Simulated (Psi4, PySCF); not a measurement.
# BN2H6: results and run times by method

BN2H6 (SMILES N[BH2-]N) has 9 atoms, and is taken here with a charge of −1 and with spin multiplicity 3, which need not be its ground state. A run at the CCSD(T)/ANO-RCC-VDZP level (72 basis functions) took 1.7 min in PySCF, on 1 thread of an Arm Neoverse V1.

Neighbour distances: B–N 1.55 Å, N–H 1.02 Å, B–H 1.22 to 1.29 Å. Single point, computed with PySCF 2.14.0. Settings: ANO-RCC-VDZP (72 functions); unrestricted; sfX2C. CCSD(T) (3 frozen orbitals) took 1.7 min on 1 thread of an Arm Neoverse V1. Result: energy −137.59223 hartree, correlation energy −0.55559 hartree.

The highest filled level lies above zero in at least one run, where the extra charge is then held only by the finite basis.

The geometry is the same as above. Single point with forces, computed with Psi4 1.11. Settings: def2-SVPD (108 functions); unrestricted; TPSS. Result: energy −137.81987 hartree.

The highest filled level lies above zero in at least one run, where the extra charge is then held only by the finite basis.

The CCSD(T)/ANO-RCC-VDZP run was launched with `OMP_NUM_THREADS=1 python run.py`.

Each time is the wall time of a single run on a shared host, where other jobs can slow it. The results hold for the settings shown, and need not be converged.
